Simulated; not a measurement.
Timings for C28H16Se7: PBE and PBE0

C28H16Se7 has 51 atoms, and is taken here with a charge of +1 and with spin multiplicity 2. A run at the PBE0-D4/def2-SVP level (696 basis functions) finished in 68 s, on one NVIDIA H100 GPU and 5 threads of an AMD EPYC 7R13 (Zen 3). Every run below took under five minutes.

Neighbour distances: C–Se 1.87 to 1.90 Å, C–C 1.38 to 1.44 Å, C–H 1.10 Å. Single points, run with an electronic-structure code. Settings: def2-SVP (696 functions); unrestricted; no search from other starts; density fitting. Each run used one NVIDIA H100 GPU and 5 threads of an AMD EPYC 7R13 (Zen 3).

Method   Energy (hartree)  Wall time  Notes
PBE-D4   −17880.67038      55 s       started from an earlier run
PBE0-D4  −17881.22886      68 s

No cost ratio is given, since the runs differ in settings. A busy host probably lengthened the run of PBE0-D4.

The PBE0-D4 run was launched with:
    dft run in.yaml --threads 5 --pin off --events-out ev --progress --plain --max-ram 66560MiB --backend cuda --devices 0, --max-vram 37GiB

Each time is the wall time of a single run on a host shared with other jobs, which makes it rough. Other jobs may have used the GPU too. The times of the program are those of a development build of December 2026. The results hold for the settings shown, and need not be converged.
